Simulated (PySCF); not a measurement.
# How long does PBE0 take for C4F6Li3O4?

C4F6Li3O4 has 17 atoms, and is taken here with a charge of +1 and with spin multiplicity 1. An NMR calculation at the PBE0/pcSseg-1 level (274 basis functions) finished in 28 s in PySCF, on 1 thread of an Arm Neoverse V1. Every run below took under a minute.

Neighbour distances include: C–F 1.31 to 1.38 Å, C–O 1.21 to 1.25 Å, C–C 1.55 to 1.56 Å, Li–F 1.85 to 1.92 Å. NMR calculations, computed with PySCF 2.14.0 (with in-house routines). Settings: density fitting. Hardware for each run: 1 thread of an Arm Neoverse V1.

| Method | Basis | Mean C shielding (ppm) | HOMO–LUMO gap (eV) | Wall time |
| --- | --- | --- | --- | --- |
| KT2 | cc-pVDZ (238 functions) | 57.8 | 5.65 | 20 s |
| PBE0 | pcSseg-1 (274 functions) | 36.3 | 8.33 | 28 s |

No ratio is drawn from the two times, since the runs differ in settings.

Each time is the wall time of a single run on a shared host, where other jobs can slow it. Results belong to these settings; their convergence is not shown here.
